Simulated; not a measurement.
# How long does CCSD(T) take for InSiSbNH7?

InSiSbNH7 has 11 atoms, and is taken here with a charge of +1 and with spin multiplicity 2. A run at the CCSD(T)/def2-TZVPP level (271 basis functions) took 39 s, on one NVIDIA H100 GPU and 2 threads of an AMD EPYC 7R13 (Zen 3). Every run below took under a minute.

Neighbour distances include: In–Sb 2.78 Å, Si–Sb 2.59 Å, In–Si 3.15 Å, Sb–N 2.08 Å. Single points, run with an electronic-structure code. Settings: unrestricted; core potential. Each run used one NVIDIA H100 GPU and 2 threads of an AMD EPYC 7R13 (Zen 3).

| Method | Basis | Energy (hartree) | Correlation energy (hartree) | Wall time | Notes |
| --- | --- | --- | --- | --- | --- |
| PBE-D4 | def2-TZVPP (271 functions) | −778.36363 | – | 13 s |  |
| r²SCAN-D4 | def2-TZVPP (271 functions) | −778.68814 | – | 24 s |  |
| B3LYP-D4 | def2-TZVPP (271 functions) | −778.76879 | – | 13 s |  |
| PBE0-D4 | def2-TZVPP (271 functions) | −778.40084 | – | 9.0 s |  |
| ωB97M-V | def2-TZVPP (271 functions) | −778.41967 | – | 12 s |  |
| B2PLYP | def2-TZVPP (271 functions) | −777.97616 | – | 15 s | 14 frozen orbitals |
| MP2 | def2-QZVPP (501 functions) | −777.09661 | −1.40261 | 15 s | 14 frozen orbitals |
| CCSD(T) | def2-TZVPP (271 functions) | −776.70550 | −1.02634 | 39 s | 14 frozen orbitals |

No ratio to PBE-D4/def2-TZVPP is drawn for the higher levels, because of different settings or searches for a lower state. The T1 diagnostic reaches 0.057, so coupled cluster is less dependable here than usual.

The CCSD(T)/def2-TZVPP run was launched with `dft run in.yaml --threads 2 --pin off --events-out ev --progress --plain --max-ram 32768MiB --backend cuda --devices 0, --max-vram 18GiB`.

Each time is the wall time of a single run on a host shared with other jobs, which makes it rough. Other jobs may have used the GPU too. The times of the program are those of a development build of December 2026. Unless noted, its times include a search for a lower state from other starts. The results hold for the settings shown, and need not be converged.
